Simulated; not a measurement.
# The cost of calculations on C5H4N2Se

C5H4N2Se (SMILES CC#Cc1nc[se]n1) has 12 atoms, and is taken here as neutral and with spin multiplicity 1. A run at the r²SCAN-D4/def2-SVP level (150 basis functions) took 2.2 s, on 4 threads of an Arm Neoverse V1. Every run below took under ten seconds.

Neighbour distances include: N–Se 1.77 Å, C–Se 1.88 Å, C–N 1.28 to 1.36 Å, C–C 1.20 to 1.44 Å. Single points, computed with an electronic-structure code. Each one ran with 4 threads of an Arm Neoverse V1.

| Method | Basis | Energy (hartree) | Wall time | Notes |
| --- | --- | --- | --- | --- |
| r²SCAN-D4 | def2-SVP (150 functions) | −2703.21976 | 2.2 s | no search from other starts |
| HF | STO-3G (57 functions) | −2670.27857 | 0.30 s |  |

No ratio is drawn from the two times, since the runs differ in settings.

The r²SCAN-D4/def2-SVP run was launched with `dft run input.yaml --threads 4 --pin off --max-ram 7830MiB --events-out events.jsonl --progress --plain --runs-dir runs`.

Each time is the wall time of a single run on a host shared with other jobs, which makes it rough. The times of the program are those of a development build of December 2026. Unless noted, its times include a search for a lower state from other starts. Results belong to these settings; their convergence is not shown here.
